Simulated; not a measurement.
# Timings for Mg13Zn35O48: PBE, HSE06 and more

The system is a periodic cell of composition Mg13Zn35O48. A run at the HSE06 level (192 atoms, 1×1×1 k mesh) finished in 4.4 min, on one NVIDIA GB300 GPU and 8 threads of an Arm Neoverse V2. Every run below took under five minutes.

Cell: 192 atoms, space group P1, edges of 12.949, 16.861 and 10.383 Å, angles of 90°, 11.81 Å³ per atom. Single points with forces, populations and analysis of states, computed with an electronic-structure code. Settings: a 1×1×1 k mesh; no spin polarisation. Hardware for each run: one NVIDIA GB300 GPU and 8 threads of an Arm Neoverse V2.
- PBE (plane waves to 420 eV with PAW): 12 s; gap 1.40 eV, largest force 0.211 eV/Å
- r²SCAN (plane waves to 500 eV with PAW): 17 s; gap 1.86 eV, largest force 0.118 eV/Å
- HSE06 (plane waves to 420 eV with PAW): 4.4 min; gap 3.13 eV, largest force 0.178 eV/Å

No ratio to PBE is drawn for r²SCAN or HSE06, because of different settings or a GPU on a shared host. The gap is 1.73 eV wider with HSE06 than with PBE.

The HSE06 run was launched with `dft run in.yaml --threads 8 --pin off --max-ram 118750MiB --runs-dir r --events-out ev --progress --plain --backend cuda --devices 0,`.

Times are wall-clock times, each measured once on a shared host, where other jobs can slow it. Other jobs may have used the GPU too. The program was a development build of December 2026, and later builds may differ in speed. Gaps are read on the k mesh, which can miss the band edges. Results belong to these settings; their convergence is not shown here.
